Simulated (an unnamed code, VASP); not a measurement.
# ZrHgS3: results and run times by method

The system is a crystal of composition ZrHgS3. A relaxation of cell and atoms at the r²SCAN+rVV10 level (5 atoms, 6×6×6 k mesh) needed 65 s in the unnamed code, on 2 threads of an AMD EPYC (Zen 3).

Starting cell: 5 atoms, space group Pm-3m, edges of 4.804 Å, angles of 90°, 22.18 Å³ per atom. Relaxation of cell and atoms, run with the unnamed code. Settings: plane waves to 500 eV with PAW; a 6×6×6 k mesh; no spin polarisation. r²SCAN+rVV10 took 65 s on 2 threads of an AMD EPYC (Zen 3). Result: relaxed volume 22.42 Å³/atom, no gap.

Another cell: 5 atoms, space group Pm-3m, edges of 4.944 Å, angles of 90°, 24.16 Å³ per atom. Single point, run with VASP 6.6.1. Settings: plane waves to 500 eV with PAW (Hg, S, Zr_sv); an 8×8×8 k mesh; no spin polarisation; PBEsol. Result: no gap, pressure 0.1 GPa.

The r²SCAN+rVV10 run was launched with `dft run input.yaml --threads 2 --pin off --max-ram 2211MiB --backend cpu --events-out ev --progress --plain --runs-dir out`.

Each time is the wall time of a single run on a host shared with other jobs, which makes it rough. The unnamed code was a development build of December 2026, and later builds may differ in speed. Results belong to these settings; their convergence is not shown here.
